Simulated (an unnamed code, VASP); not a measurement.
# Ti2GeN4: results and run times by method

The system is a crystal of composition Ti2GeN4. A relaxation of cell and atoms at the r²SCAN+rVV10 level (7 atoms, 8×8×8 k mesh) needed 81 s in the unnamed code, on 4 threads of an Arm Neoverse V1.

Starting cell: 7 atoms, space group I-4, edges of 5.527 Å, angles of 131.9°, 131.9° and 70.4°, 13.11 Å³ per atom. Relaxation of cell and atoms, computed with the unnamed code. Further output: fields on a grid. Settings: plane waves to 500 eV with PAW; an 8×8×8 k mesh; no spin polarisation. r²SCAN+rVV10 took 81 s on 4 threads of an Arm Neoverse V1. Result: relaxed volume 13.08 Å³/atom, gap 1.91 eV.

The cell is the same as at the start above. Single point with forces and stress, computed with VASP 6.6.1. Settings: plane waves to 600 eV with PAW (Ge_d, N, Ti_sv); a 6×6×6 k mesh; no spin polarisation. PBEsol with 1 MPI rank on a virtual AMD Turin. Result: gap 1.51 eV, pressure 0.0 GPa, largest force 0.044 eV/Å.

A busy host probably lengthened the run of PBEsol.

The r²SCAN+rVV10 run was launched with `dft run input.yaml --threads 4 --pin off --max-ram 4608MiB --backend cpu --events-out ev --progress --plain --runs-dir out`.

Times are wall-clock times, each measured once on a shared host, where other jobs can slow it. The times of the unnamed code are those of a development build of December 2026. Gaps are read on the k mesh, which can miss the band edges. Results belong to these settings; their convergence is not shown here.
